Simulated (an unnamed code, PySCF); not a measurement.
Timings for CH4Cl2OZr: LDA, CCSD(T) and more

CH4Cl2OZr (SMILES [CH3][Zr]([OH])([Cl])[Cl]) has 9 atoms, and is taken here as neutral and with spin multiplicity 1. A run at the CCSD(T)/def2-TZVPP level (258 basis functions) needed 2.4 min in the unnamed code, on 4 threads of an Intel Xeon Platinum 8581C (Emerald Rapids).

Neighbour distances include: Zr–Cl 2.35 Å, Zr–O 1.89 Å, Zr–C 2.19 Å, O–H 0.95 Å. Single points, computed with the unnamed code. Settings: core potential. Each run used 4 threads of an Intel Xeon Platinum 8581C (Emerald Rapids).

Method     Basis                       Energy (hartree)  Correlation energy (hartree)  HOMO–LUMO gap (eV)  Dipole (D)  Wall time  Notes
LDA        def2-TZVPP (258 functions)  −1079.50560       –                             4.21                –           1.1 s
BLYP-D4    def2-TZVPP (258 functions)  −1083.46105       –                             4.29                –           1.9 s
B97M-V     def2-TZVPP (258 functions)  −1083.26827       –                             4.92                –           6.5 s
r²SCAN-D4  def2-TZVPP (258 functions)  −1083.42108       –                             4.79                2.76        3.7 s      also forces
HSE06-D4   def2-TZVPP (258 functions)  −1083.04949       –                             5.74                –           3.1 s
PBE0-D4    def2-TZVPP (258 functions)  −1083.07227       –                             6.52                –           2.7 s
ωB97X-V    def2-TZVPP (258 functions)  −1083.30558       –                             11.17               –           6.0 s
PBE-QIDH   def2-TZVPP (258 functions)  −1082.82731       –                             –                   –           4.5 s      12 frozen orbitals
MP2        def2-QZVPP (455 functions)  −1082.21997       −1.26923                      –                   –           14 s       12 frozen orbitals
RPA@PBE    def2-TZVPP (258 functions)  −1082.64968       −1.80998                      –                   –           4.2 s      12 frozen orbitals
CCSD(T)    def2-TZVPP (258 functions)  −1082.15431       −1.23873                      –                   –           2.4 min    12 frozen orbitals

With matching settings and hardware, PBE-QIDH/def2-TZVPP took about 3.9 times as long as LDA/def2-TZVPP, RPA@PBE/def2-TZVPP about 3.7 times and CCSD(T)/def2-TZVPP about 120 times. No ratio to LDA/def2-TZVPP is drawn for r²SCAN-D4/def2-TZVPP or MP2/def2-QZVPP, since the runs differ in settings.

Another geometry was used too. Neighbour distances include: Zr–Cl 2.28 Å, Zr–O 1.84 Å, Zr–C 2.22 Å, O–H 0.96 Å. Single points, computed with PySCF 2.14.0. Each run used 1 thread of an Intel Xeon at 2.7 GHz.

Method   Basis                     Energy (hartree)  Correlation energy (hartree)  HOMO–LUMO gap (eV)  Dipole (D)  Notes
HF       def2-SVP (115 functions)  −1080.43533       –                             12.66               3.95        core potential; also forces
PBE0     def2-SVP (115 functions)  −1082.59093       –                             6.53                3.71        core potential; also forces
MP2      3-21G (88 functions)      −4551.80313       −0.49045                      –                   –           26 frozen orbitals; also forces
CCSD(T)  3-21G (88 functions)      −4551.84723       −0.53455                      –                   –           26 frozen orbitals

No ratio to HF/def2-SVP is drawn for PBE0/def2-SVP, MP2/3-21G or CCSD(T)/3-21G, because of different settings or possibly different loads on the hosts. MP2/3-21G gives 92 % of the correlation energy of CCSD(T)/3-21G.

The CCSD(T)/def2-TZVPP run was launched with:
    dft run in.yaml --threads 4 --pin off --events-out ev --progress --plain --max-ram 10444MiB

Times are wall-clock times, each measured once on a host shared with other jobs, which makes it rough. The times of the unnamed code are those of a development build of December 2026. Unless noted, its times include a search for a lower state from other starts. The results hold for the settings shown, and need not be converged.
